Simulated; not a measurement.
# NaAlSi2H3Br: results and run times by method

NaAlSi2H3Br has 8 atoms, and is taken here as neutral and with spin multiplicity 1. A run at the r²SCAN-D4/def2-SVP level (116 basis functions) took 3.6 s, on 2 threads of an Arm Neoverse V1. Every run below took under ten seconds.

Neighbour distances include: Al–Br 2.32 Å, Na–Br 2.80 Å, Si–Si 2.29 Å, Al–Si 2.44 to 2.53 Å. No bond of normal length joins NaAlSi2H2Br and H, which come within 2.07 Å. Single points, run with an electronic-structure code. Each run used 2 threads of an Arm Neoverse V1.

| Method | Basis | Energy (hartree) | Wall time | Notes |
| --- | --- | --- | --- | --- |
| r²SCAN-D4 | def2-SVP (116 functions) | −3558.92713 | 3.6 s | no search from other starts |
| HF | STO-3G (57 functions) | −3516.37950 | 0.34 s |  |

No ratio is drawn from the two times, since the runs differ in settings.

The r²SCAN-D4/def2-SVP run was launched with `dft run input.yaml --threads 2 --pin off --max-ram 4350MiB --events-out events.jsonl --progress --plain --runs-dir runs`.

Times are wall-clock times, each measured once on a host shared with other jobs, which makes it rough. The program was a development build of December 2026, and later builds may differ in speed. Unless noted, its times include a search for a lower state from other starts. Results belong to these settings; their convergence is not shown here.
